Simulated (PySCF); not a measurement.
# The cost of calculations on C6H5F3O

C6H5F3O (SMILES O=C(C1C=CC1)C(F)(F)F) has 15 atoms, and is taken here as neutral and with spin multiplicity 1. A TDDFT calculation at the PBE0/def2-SVPD level (252 basis functions) finished in 66 s in PySCF, on 1 thread of an Arm Neoverse V1. Every run below took under five minutes.

Neighbour distances: C–F 1.33 to 1.34 Å, C–O 1.20 Å, C–C 1.33 to 1.57 Å, C–H 1.07 to 1.09 Å. TDDFT calculations with polarisability, run with PySCF 2.14.0 (with in-house routines). Settings: def2-SVPD (252 functions); density fitting. Each one ran with 1 thread of an Arm Neoverse V1.

| Method | Lowest singlet excitation (eV) | HOMO–LUMO gap (eV) | Wall time | Notes |
| --- | --- | --- | --- | --- |
| LDA | 3.76 | 3.61 | 19 s | 3 singlets and 5 triplets; continuum solvent, cyclohexane |
| PBE0 | 4.23 | 6.19 | 66 s | 6 singlets and 2 triplets; also fields on a grid |

No cost ratio is given, since the runs differ in settings.

Each time is the wall time of a single run on a shared host, where other jobs can slow it. Results belong to these settings; their convergence is not shown here.
